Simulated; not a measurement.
SiPH2F: results and run times by method

SiPH2F (SMILES FP=[SiH2]) has 5 atoms, and is taken here as neutral and with spin multiplicity 1. A run at the r²SCAN-D4/def2-SVP level (60 basis functions) took 3.3 s, on 1 thread of an AMD EPYC (Zen 3).

Neighbour distances: Si–P 2.11 Å, P–F 1.67 Å, Si–H 1.46 Å. Single points, run with an electronic-structure code. Each run used 1 thread of an AMD EPYC (Zen 3).

Method     Basis                    Energy (hartree)  Wall time  Notes
r²SCAN-D4  def2-SVP (60 functions)  −731.48024        3.3 s      no search from other starts
HF         STO-3G (25 functions)    −721.61948        0.76 s

No ratio is drawn from the two times, since the runs differ in settings.

The r²SCAN-D4/def2-SVP run was launched with:
    dft run input.yaml --threads 1 --pin off --max-ram 2610MiB --events-out events.jsonl --progress --plain --runs-dir runs

Each time is the wall time of a single run on a host shared with other jobs, which makes it rough. The times of the program are those of a development build of December 2026. Unless noted, its times include a search for a lower state from other starts. Results belong to these settings; their convergence is not shown here.
